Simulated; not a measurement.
# The cost of calculations on GaAlSnH2F2

GaAlSnH2F2 (SMILES [F][Al]([F])[Ga+][SnH2-]) has 7 atoms, and is taken here as neutral and with spin multiplicity 1. A run at the r²SCAN-D4/def2-SVP level (114 basis functions) took 1.4 s, on 2 threads of an Intel Xeon 6975P-C (Granite Rapids). Every run below took under ten seconds.

Neighbour distances: Ga–Sn 2.65 Å, Ga–Al 2.59 Å, Al–F 1.66 to 1.81 Å, Sn–H 1.80 Å. Single points, run with an electronic-structure code. Hardware for each run: 2 threads of an Intel Xeon 6975P-C (Granite Rapids).

| Method | Basis | Energy (hartree) | HOMO–LUMO gap (eV) | Wall time | Notes |
| --- | --- | --- | --- | --- | --- |
| r²SCAN-D4 | def2-SVP (114 functions) | −2582.06020 | 2.37 | 1.4 s | no search from other starts; core potential |
| HF | STO-3G (66 functions) | −8300.36045 | – | 2.9 s |  |

No ratio is drawn from the two times, since the runs differ in settings.

The r²SCAN-D4/def2-SVP run was launched with `dft run input.yaml --threads 2 --pin off --max-ram 4350MiB --events-out events.jsonl --progress --plain --runs-dir runs`.

Each time is the wall time of a single run on a shared host, where other jobs can slow it. The program was a development build of December 2026, and later builds may differ in speed. Unless noted, its times include a search for a lower state from other starts. The results hold for the settings shown, and need not be converged.
